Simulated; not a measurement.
# Timings for Hf32AsO62: PBEsol and HSE06

The system is a supercell of composition Hf32AsO62 with a charge of +1 per cell. A run at the HSE06 level (95 atoms, 1×1×1 shifted k mesh) finished in 52 s, on one NVIDIA GB200 GPU and 8 threads of an Arm Neoverse V2. Every run below took under a minute.

Cell: 95 atoms, edges of 10.192, 10.353 and 10.541 Å, angles of 90°, 99.6° and 90°, 11.54 Å³ per atom. Single point with forces, populations and analysis of states, run with an electronic-structure code. Settings: plane waves to 420 eV with PAW; a 1×1×1 shifted k mesh; no spin polarisation; symmetry off. HSE06 took 52 s on one NVIDIA GB200 GPU and 8 threads of an Arm Neoverse V2. Result: gap 2.89 eV, largest force 0.198 eV/Å.

Starting cell: 95 atoms, edges of 10.192, 10.353 and 10.541 Å, angles of 90°, 99.6° and 90°, 11.54 Å³ per atom. Its atoms' positions may differ from those above. Relaxation of the atoms, computed with an electronic-structure code. Further output: populations. Settings: plane waves to 420 eV with PAW; a 1×1×1 shifted k mesh; no spin polarisation; symmetry off. PBEsol took 11 s on one NVIDIA GB200 GPU and 8 threads of an Arm Neoverse V2. Result: gap 1.91 eV.

The HSE06 run was launched with `dft run in.yaml --threads 8 --pin off --max-ram 118750MiB --runs-dir r --events-out ev --progress --plain --backend cuda --devices 0, --max-vram 170GiB`.

Times are wall-clock times, each measured once on a shared host, where other jobs can slow it. Other jobs may have used the GPU too. The times of the program are those of a development build of December 2026. Gaps lie between the cell's highest filled and lowest empty level on the k mesh. Results belong to these settings; their convergence is not shown here.
